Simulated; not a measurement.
# How long does r²SCAN take for Ba2OsH6?

The system is a crystal of composition Ba2OsH6. A relaxation of cell and atoms at the r²SCAN+rVV10 level (9 atoms, 6×6×4 k mesh) took 2.4 min, on 4 threads of an Arm Neoverse N1. Every run below took under five minutes.

Starting cell: 9 atoms, space group C222, edges of 4.913, 4.913 and 8.638 Å, angles of 90°, 90° and 134.9°, 16.42 Å³ per atom. Relaxation of cell and atoms, computed with an electronic-structure code. Settings: plane waves to 500 eV with PAW; a 6×6×4 k mesh; no spin polarisation. r²SCAN+rVV10 took 2.4 min on 4 threads of an Arm Neoverse N1. Result: relaxed volume 16.99 Å³/atom, no gap.

Starting cell: 9 atoms, space group C222, edges of 4.801, 4.801 and 6.640 Å, angles of 90°, 90° and 120°, 14.72 Å³ per atom. Relaxation of cell and atoms, computed with an electronic-structure code. Settings: plane waves to 420 eV with PAW; a 6×6×4 k mesh; no spin polarisation. PBEsol took 2.6 min on 4 threads of an Arm Neoverse N1. Result: relaxed volume 16.42 Å³/atom, no gap.

The r²SCAN+rVV10 run was launched with `dft run input.yaml --threads 4 --pin off --max-ram 4608MiB --backend cpu --events-out ev --progress --plain --runs-dir out`.

Times are wall-clock times, each measured once on a host shared with other jobs, which makes it rough. The program was a development build of December 2026, and later builds may differ in speed. The results hold for the settings shown, and need not be converged.
